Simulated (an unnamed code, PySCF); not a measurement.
# How long does CCSD(T) take for SnHI3?

SnHI3 (SMILES [I][SnH]([I])[I]) has 5 atoms, and is taken here as neutral and with spin multiplicity 1. A run at the CCSD(T)/def2-TZVPP level (214 basis functions) took 7.0 min in the unnamed code, on 4 threads of an Arm Neoverse V2.

Neighbour distances: Sn–I 2.67 Å, Sn–H 1.70 Å. Single points, run with the unnamed code. Settings: def2-TZVPP (214 functions); core potential. Hardware for each run: 4 threads of an Arm Neoverse V2.

| Method | Energy (hartree) | Correlation energy (hartree) | HOMO–LUMO gap (eV) | Dipole (D) | Wall time | Notes |
| --- | --- | --- | --- | --- | --- | --- |
| LDA | −1106.58149 | – | 2.88 | – | 1.3 s |  |
| revPBE-D4 | −1108.34651 | – | 3.01 | – | 2.0 s |  |
| B97M-V | −1108.11802 | – | 3.56 | – | 10 s |  |
| r²SCAN-D4 | −1108.59931 | – | 3.40 | 0.97 | 5.5 s | also forces |
| BHLYP-D4 | −1107.96826 | – | 6.61 | – | 6.0 s |  |
| HSE06-D4 | −1108.21600 | – | 4.09 | – | 4.4 s |  |
| PBE0-D4 | −1108.22207 | – | 4.84 | – | 3.9 s |  |
| B2PLYP | −1107.45373 | – | – | – | 8.0 s | 16 frozen orbitals |
| MP2 | −1104.56713 | −0.50360 | – | – | 4.4 s | 36 frozen orbitals |
| RPA@PBE | −1106.27722 | −2.26754 | – | – | 8.5 s | 16 frozen orbitals |
| CCSD(T) | −1105.80960 | −1.74607 | – | – | 7.0 min | 16 frozen orbitals |

On like hardware and at like settings, MP2 took about 3.4 times as long as LDA, RPA@PBE about 6.5 times and CCSD(T) about 320 times. No ratio to LDA is drawn for r²SCAN-D4, since the runs differ in settings.

Neighbour distances: Sn–I 2.67 Å, Sn–H 1.70 Å. Single points, run with PySCF 2.14.0. Settings: density fitting; core potential. Each one ran with 2 threads of an Intel Xeon Platinum 8488C (Sapphire Rapids).

| Method | Basis | Energy (hartree) | Correlation energy (hartree) | HOMO–LUMO gap (eV) | Dipole (D) | Notes |
| --- | --- | --- | --- | --- | --- | --- |
| PBE-D4 | def2-TZVPP (214 functions) | −1108.13361 | – | 2.98 | 0.88 |  |
| r²SCAN-D4 | def2-TZVPP (214 functions) | −1108.59927 | – | 3.40 | 0.97 |  |
| PBE0-D4 | def2-TZVPP (214 functions) | −1108.22210 | – | 4.84 | 0.97 |  |
| PBE-QIDH | def2-TZVPP (214 functions) | −1107.56103 | – | – | – | 16 frozen orbitals |
| MP2 | def2-TZVPP (214 functions) | −1105.86365 | −1.80022 | – | – | 16 frozen orbitals |
| CCSD(T) | def2-SVP (109 functions) | −1104.52131 | −0.49760 | – | – | 16 frozen orbitals |

The CCSD(T)/def2-TZVPP run was launched with `dft run in.yaml --threads 4 --pin off --events-out ev --progress --plain --max-ram 11315MiB`.

Times are wall-clock times, each measured once on a host shared with other jobs, which makes it rough. The unnamed code was a development build of December 2026, and later builds may differ in speed. Unless noted, its times include a search for a lower state from other starts. Results belong to these settings; their convergence is not shown here.
